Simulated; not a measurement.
# BSiNH6O2: results and run times by method

BSiNH6O2 has 11 atoms, and is taken here with a charge of +1 and with spin multiplicity 2. A run at the RPA@HF/pcseg-2 level (238 basis functions) took 23 s, on 4 threads of an Intel Xeon Platinum 8375C (Ice Lake). Every run below took under a minute.

Neighbour distances include: Si–O 1.65 Å, B–O 1.37 to 1.38 Å, B–N 1.41 Å, Si–H 1.48 to 1.49 Å. Single point, computed with an electronic-structure code. Settings: 6-31G (61 functions); unrestricted. SVWN5 took 2.0 s on 4 threads of an Intel Xeon Platinum 8375C (Ice Lake). Result: energy −519.85570 hartree.

Another geometry was used too. Neighbour distances include: Si–O 2.03 Å, B–O 1.28 to 1.42 Å, B–N 1.35 Å, Si–H 1.11 to 1.69 Å. The geometry need not be a minimum. Single point, run with an electronic-structure code. Settings: pcseg-2 (238 functions); unrestricted; density fitting. RPA@HF (9 frozen orbitals) took 23 s on 4 threads of an Intel Xeon Platinum 8375C (Ice Lake). Result: energy −521.89734 hartree, correlation energy −1.03180 hartree.

The RPA@HF/pcseg-2 run was launched with `dft run in.yaml --threads 4 --pin off --events-out ev --progress --plain --max-ram 10444MiB`.

Times are wall-clock times, each measured once on a host shared with other jobs, which makes it rough. The times of the program are those of a development build of December 2026. Unless noted, its times include a search for a lower state from other starts. Results belong to these settings; their convergence is not shown here.
